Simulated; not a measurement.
# What PBEsol and HSE06 cost for Ta8SO19

The system is a supercell of composition Ta8SO19 with a charge of −1 per cell. A run at the HSE06 level (28 atoms, 1×1×1 shifted k mesh) needed 93 s, on 8 threads of an Intel Xeon Platinum 8259CL (Cascade Lake), building on an earlier run.

Cell: 28 atoms, edges of 12.505, 6.727 and 13.272 Å, angles of 68.6°, 30.1° and 81.3°, 17.42 Å³ per atom. Single points with forces, computed with an electronic-structure code. Settings: a 1×1×1 shifted k mesh; spin-polarised; total moment held.

| Method | Basis | Gap (eV) | Largest force (eV/Å) | Net moment (μB) | Wall time | Hardware | Notes |
| --- | --- | --- | --- | --- | --- | --- | --- |
| PBEsol | PAW (an earlier set), 550 eV | 0.15 | 0.020 | 1.00 | 9.9 s | 8 threads, Intel Xeon Platinum 8259CL (Cascade Lake) |  |
| r²SCAN | PAW (an earlier set), 500 eV | 0.21 | 0.132 | 1.00 | 22 s | 8 threads, Intel Xeon Platinum 8259CL (Cascade Lake) |  |
| HSE06 | PAW (an earlier set), 420 eV | 0.61 | 0.413 | 1.00 | 93 s | 8 threads, Intel Xeon Platinum 8259CL (Cascade Lake) | started from an earlier run; also populations, field gradients and analysis of states |
| HSE06 | PAW (an earlier set), 420 eV | 0.61 | 0.413 | 1.00 | 48 s | 1 × NVIDIA H100 + 2 threads, AMD EPYC 7R13 (Zen 3) | started from an earlier run; also populations, field gradients and analysis of states |

No ratio to PBEsol is drawn for r²SCAN, HSE06 (CPU) or HSE06 (GPU), since the runs differ in hardware or settings. At one k point in this cell, the results of HSE06 (CPU) and HSE06 (GPU) may be off.

The HSE06 (CPU) run was launched with `dft run input.yaml --threads 8 --pin off --max-ram 19783MiB --backend cpu --events-out ev --progress --plain --runs-dir out`.

Times are wall-clock times, each measured once on a shared host, where other jobs can slow it. Other jobs may have used the GPU too. The program was a development build of December 2026, and later builds may differ in speed. With spin, its times can include a search for a lower state. Gaps lie between the cell's highest filled and lowest empty level on the k mesh. The 1×1×1 mesh is coarse, and a denser one would cost more. The results hold for the settings shown, and need not be converged.
